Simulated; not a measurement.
How long does CCSD(T) take for CH5ClFSi2?

CH5ClFSi2 has 10 atoms, and is taken here with a charge of +1 and with spin multiplicity 1. A run at the CCSD(T)/def2-SVP level (107 basis functions) finished in 5.1 s, on 2 threads of an Intel Xeon 6975P-C (Granite Rapids). Every run below took under ten seconds.

Neighbour distances include: Si–Cl 2.00 Å, Si–Si 2.71 Å, Si–F 1.83 to 1.84 Å, Si–C 1.86 to 1.87 Å. Single points, run with an electronic-structure code. Each run used 2 threads of an Intel Xeon 6975P-C (Granite Rapids).

Method   Basis                       Energy (hartree)  Correlation energy (hartree)  HOMO–LUMO gap (eV)  Wall time  Notes
PBE0     def2-TZVPD (254 functions)  −1179.53170       –                             7.40                6.3 s      also forces
MP2      def2-TZVPP (258 functions)  −1178.37233       −0.83020                      –                   4.5 s      17 frozen orbitals
CCSD(T)  def2-SVP (107 functions)    −1177.70699       −0.70544                      –                   5.1 s      17 frozen orbitals

No ratio to PBE0/def2-TZVPD is drawn for MP2/def2-TZVPP or CCSD(T)/def2-SVP, since the runs differ in settings.

The CCSD(T)/def2-SVP run was launched with:
    dft run input.yaml --threads 2 --pin off --max-ram 4350MiB --events-out events.jsonl --progress --plain --runs-dir runs

Times are wall-clock times, each measured once on a host shared with other jobs, which makes it rough. The times of the program are those of a development build of December 2026. Unless noted, its times include a search for a lower state from other starts. Results belong to these settings; their convergence is not shown here.
